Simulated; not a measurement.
# TaSi22O48: results and run times by method

The system is a supercell of composition TaSi22O48. A run at the HSE06 level (71 atoms, 1×1×1 shifted k mesh) needed 28 s, on one NVIDIA GB200 GPU and 8 threads of an Arm Neoverse V2.

Cell: 71 atoms, edges of 9.902, 9.902 and 10.886 Å, angles of 90°, 90° and 120°, 13.02 Å³ per atom. Single point with forces, populations and analysis of states, computed with an electronic-structure code. Settings: plane waves to 420 eV with PAW; a 1×1×1 shifted k mesh; spin-polarised; symmetry off. HSE06 took 28 s on one NVIDIA GB200 GPU and 8 threads of an Arm Neoverse V2. Result: gap 2.29 eV, largest force 1.759 eV/Å, net moment 3.00 μB.

The forces show that the atoms are well away from equilibrium.

Starting cell: 71 atoms, edges of 9.902, 9.902 and 10.886 Å, angles of 90°, 90° and 120°, 13.02 Å³ per atom. Its atoms' positions may differ from those above. Relaxation of the atoms, run with an electronic-structure code. Further output: populations. Settings: plane waves to 420 eV with PAW; a 1×1×1 shifted k mesh; spin-polarised; symmetry off. PBEsol took 18 s on one NVIDIA GB200 GPU and 8 threads of an Arm Neoverse V2. Result: gap 0.38 eV, net moment 3.00 μB.

The HSE06 run was launched with `dft run in.yaml --threads 8 --pin off --max-ram 118750MiB --runs-dir r --events-out ev --progress --plain --backend cuda --devices 0, --max-vram 170GiB`.

Each time is the wall time of a single run on a shared host, where other jobs can slow it. Other jobs may have used the GPU too. The program was a development build of December 2026, and later builds may differ in speed. With spin, its times can include a search for a lower state. Gaps lie between the cell's highest filled and lowest empty level on the k mesh. The 1×1×1 mesh is coarse, and a denser one would cost more. Results belong to these settings; their convergence is not shown here.
